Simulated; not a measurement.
# Timings for CH4Al2S: PBE, CCSD(T) and more

CH4Al2S (SMILES [CH2]1[AlH][AlH][S]1) has 8 atoms, and is taken here as neutral and with spin multiplicity 1. A run at the CCSD(T)/def2-TZVPP level (213 basis functions) took 45 s, on 2 threads of an Intel Xeon Platinum 8259CL (Cascade Lake).

Neighbour distances include: Al–S 2.20 Å, Al–Al 2.53 Å, C–S 1.84 Å, Al–C 1.99 Å. Single points, computed with an electronic-structure code. Settings: def2-TZVPP (213 functions). Each run used 2 threads of an Intel Xeon Platinum 8259CL (Cascade Lake).
- PBE-D4: 3.1 s; energy −923.11822 hartree
- r²SCAN-D4: 6.0 s; energy −923.50513 hartree
- B3LYP-D4: 4.3 s; energy −923.68677 hartree
- PBE0-D4: 4.4 s; energy −923.20170 hartree, HOMO–LUMO gap 4.07 eV
- ωB97M-V: 12 s; energy −923.53064 hartree
- CCSD(T) (16 frozen orbitals): 45 s; energy −922.17274 hartree, correlation energy −0.56261 hartree

On like hardware and at like settings, r²SCAN-D4 took about 2.0 times as long as PBE-D4, ωB97M-V about 3.8 times and CCSD(T) about 15 times.

The CCSD(T) run was launched with `dft run in.yaml --threads 2 --pin off --events-out ev --progress --plain --max-ram 4352MiB`.

Each time is the wall time of a single run on a shared host, where other jobs can slow it. The program was a development build of December 2026, and later builds may differ in speed. Unless noted, its times include a search for a lower state from other starts. The results hold for the settings shown, and need not be converged.
